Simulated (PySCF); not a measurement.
# The cost of calculations on C4H7NSi

C4H7NSi (SMILES C#CC=N[SiH2]C) has 13 atoms, and is taken here as neutral and with spin multiplicity 1. An NMR calculation at the B3LYP/pcSseg-1 level (144 basis functions) took 14 s in PySCF, on 1 thread of an Arm Neoverse V2. Every run below took under a minute.

Neighbour distances include: Si–N 1.76 Å, Si–C 1.87 Å, C–N 1.27 Å, C–C 1.21 to 1.44 Å. NMR calculations, run with PySCF 2.14.0 (with in-house routines). Settings: pcSseg-1 (144 functions); density fitting. Each one ran with 1 thread of an Arm Neoverse V2.

| Method | Mean C shielding (ppm) | Mean H shielding (ppm) | HOMO–LUMO gap (eV) | Wall time |
| --- | --- | --- | --- | --- |
| KT2 | 109.0 | 27.86 | 3.34 | 15 s |
| PBE | 100.1 | 27.84 | 3.12 | 15 s |
| B3LYP | 99.2 | 28.14 | 5.09 | 14 s |
| B97-2 | 105.0 | 28.12 | 5.22 | 10 s |
| PBE0 | 103.4 | 27.97 | 5.53 | 9.8 s |

On like hardware and at like settings, B3LYP took about as long as PBE. No ratio to PBE is drawn for B97-2 or PBE0, because of possibly different loads on the hosts.

Times are wall-clock times, each measured once on a shared host, where other jobs can slow it. Results belong to these settings; their convergence is not shown here.
